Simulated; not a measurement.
# How long does r²SCAN take for Zn11F24?

The system is a supercell of composition Zn11F24. A run at the r²SCAN level (35 atoms, 3×3×2 k mesh) needed 2.8 min, on 4 threads of an Arm Neoverse V1. Every run below took under five minutes.

Starting cell: 35 atoms, edges of 6.651, 6.651 and 9.399 Å, angles of 90°, 11.88 Å³ per atom. Relaxation of the atoms, computed with an electronic-structure code. Further output: populations and field gradients. Settings: plane waves to 420 eV with PAW; a 3×3×2 k mesh; spin-polarised. PBE took 3.8 min on 4 threads of an Arm Neoverse V1. Result: no gap, net moment 2.00 μB.

Cell: 35 atoms, edges of 6.651, 6.651 and 9.399 Å, angles of 90°, 11.88 Å³ per atom. Its atoms' positions may differ from those above. Single point with forces, stress, populations and field gradients, run with an electronic-structure code. Settings: plane waves to 500 eV with PAW; a 3×3×2 k mesh; spin-polarised. r²SCAN took 2.8 min on 4 threads of an Arm Neoverse V1. Result: no gap, pressure −2.2 GPa, largest force 0.333 eV/Å, net moment 2.00 μB.

The r²SCAN run was launched with `dft run input.yaml --threads 4 --pin off --max-ram 8192MiB --backend cpu --events-out ev --progress --plain --runs-dir out`.

Times are wall-clock times, each measured once on a host shared with other jobs, which makes it rough. The times of the program are those of a development build of December 2026. With spin, its times can include a search for a lower state. The results hold for the settings shown, and need not be converged.
